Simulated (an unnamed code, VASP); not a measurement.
How long does HSE06 take for Au?

The system is a periodic cell of composition Au. A run at the HSE06 level (1 atom, 1×1×1 k mesh) finished in 19 min in VASP, with 1 MPI rank on an Intel Xeon.

Cell: 1 atom, edges of 14.000, 14.400 and 14.800 Å, angles of 90°. Single points with populations, run with VASP 6.6.1. Settings: a 1×1×1 k mesh; spin-polarised; symmetry off. Each run used 1 MPI rank on an Intel Xeon.

Method   Basis             Gap (eV)  Net moment (μB)  Wall time  Notes
PBE      PAW (Au), 400 eV  0.71      1.00             5.8 min
r²SCAN   PAW (Au), 440 eV  1.38      1.00             16 min
HSE06    PAW (Au), 400 eV  1.87      1.00             19 min     also fields on a grid
r²SCAN0  PAW (Au), 440 eV  3.13      1.00             28 min
r²SCANh  PAW (Au), 440 eV  2.09      1.00             30 min

On like hardware and at like settings, r²SCANh took about 1.9 times as long as r²SCAN. No ratio to r²SCAN is drawn for HSE06, since the runs differ in settings. The gap is 1.16 eV wider with HSE06 than with PBE. The times of r²SCAN, HSE06, r²SCAN0 and r²SCANh include a first step with PBE, which took 5.0 min, 3.5 min, 4.0 min and 4.3 min.

The cell is the same as above. Single points, run with the unnamed code. Settings: a 1×1×1 k mesh; spin-polarised; symmetry off. Each run used 4 threads of an Arm Neoverse V2.

Method  Basis                      Gap (eV)  Net moment (μB)  Notes
PBEsol  PAW (another set), 420 eV  0.77      1.00
r²SCAN  PAW (another set), 500 eV  1.39      1.00             also fields on a grid
HSE06   PAW (another set), 420 eV  1.87      1.00

No ratio to PBEsol is drawn for r²SCAN or HSE06, because of different settings or searches for a lower state. The gap is 1.10 eV wider with HSE06 than with PBEsol.

Each step of the HSE06 (VASP) run was launched with:
    mpirun -np 1 vasp_gam > vasp.out

Each time is the wall time of a single run on a host shared with other jobs, which makes it rough. The unnamed code was a development build of December 2026. Gaps lie between the cell's highest filled and lowest empty level on the k mesh. The results hold for the settings shown, and need not be converged.
